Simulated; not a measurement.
# Timings for C2H12InNSi: r²SCAN and PBE0

C2H12InNSi (SMILES C[SiH](C)[NH2+][InH3-]) has 17 atoms, and is taken here as neutral and with spin multiplicity 3, which need not be its ground state. A run at the PBE0/def2-SVPD level (212 basis functions) took 2.4 min, on 2 threads of an Arm Neoverse V2.

Neighbour distances include: In–N 2.41 Å, Si–N 1.80 Å, Si–C 1.86 Å, In–H 1.74 Å. Single point, run with an electronic-structure code. Settings: def2-SVPD (212 functions); unrestricted; core potential. PBE0 took 2.4 min on 2 threads of an Arm Neoverse V2. Result: energy −617.14951 hartree.

Another geometry was used too. Neighbour distances include: In–N 2.35 Å, Si–N 1.79 Å, Si–C 1.89 Å, In–H 1.69 to 1.70 Å. Single point, run with an electronic-structure code. Settings: def2-SVP (146 functions); unrestricted; no search from other starts; core potential. r²SCAN-D4 took 11 s on 2 threads of an Arm Neoverse V2. Result: energy −617.38288 hartree.

The PBE0/def2-SVPD run was launched with `dft run input.yaml --threads 2 --pin off --max-ram 6090MiB --events-out events.jsonl --progress --plain --runs-dir runs`.

Times are wall-clock times, each measured once on a host shared with other jobs, which makes it rough. The times of the program are those of a development build of December 2026. Unless noted, its times include a search for a lower state from other starts. The results hold for the settings shown, and need not be converged.
